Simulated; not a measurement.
# How long does r²SCAN take for InH3O2Br?

InH3O2Br has 7 atoms, and is taken here with a charge of +1 and with spin multiplicity 1. A run at the r²SCAN-D4/def2-SVP level (101 basis functions) finished in 3.9 s, on 2 threads of an Intel Xeon at 2.5 GHz (Skylake/Cascade Lake).

Neighbour distances: In–O 2.35 Å, O–Br 1.82 to 2.05 Å, Br–H 1.47 Å, O–H 0.96 to 0.97 Å. Single points, run with an electronic-structure code. Hardware for each run: 2 threads of an Intel Xeon at 2.5 GHz (Skylake/Cascade Lake).

| Method | Basis | Energy (hartree) | Wall time | Notes |
| --- | --- | --- | --- | --- |
| r²SCAN-D4 | def2-SVP (101 functions) | −2915.75134 | 3.9 s | no search from other starts; core potential |
| HF | STO-3G (58 functions) | −8376.57012 | 1.9 s |  |

No ratio is drawn from the two times, since the runs differ in settings.

The r²SCAN-D4/def2-SVP run was launched with `dft run input.yaml --threads 2 --pin off --max-ram 4350MiB --events-out events.jsonl --progress --plain --runs-dir runs`.

Times are wall-clock times, each measured once on a shared host, where other jobs can slow it. The program was a development build of December 2026, and later builds may differ in speed. Unless noted, its times include a search for a lower state from other starts. Results belong to these settings; their convergence is not shown here.
